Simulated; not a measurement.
What PBE and r²SCAN cost for Rb3YP2

The system is a crystal of composition Rb3YP2. A run at the r²SCAN level (6 atoms, 12×12×2 k mesh) finished in 50 s, on 1 thread of an Arm Neoverse V2. Every run below took under five minutes.

Cell: 6 atoms, space group P-3m1, edges of 4.440, 4.440 and 16.159 Å, angles of 90°, 90° and 120°, 45.98 Å³ per atom. Single points with forces and stress, computed with an electronic-structure code. Settings: a 12×12×2 k mesh; no spin polarisation. Hardware for each run: 1 thread of an Arm Neoverse V2.

Method  Basis        Gap (eV)  Pressure (GPa)  Largest force (eV/Å)  Wall time  Notes
PBE     PAW, 420 eV  none      0.0             0.003                 2.2 min    also bands on a path, DOS, Bader charges, populations and fields on a grid
r²SCAN  PAW, 500 eV  none      0.0             0.067                 50 s

No cost ratio is given, since the runs differ in settings.

The r²SCAN run was launched with:
    dft run input.yaml --threads 1 --pin off --max-ram 2560MiB --backend cpu --events-out ev --progress --plain --runs-dir out

Times are wall-clock times, each measured once on a shared host, where other jobs can slow it. The program was a development build of December 2026, and later builds may differ in speed. The results hold for the settings shown, and need not be converged.
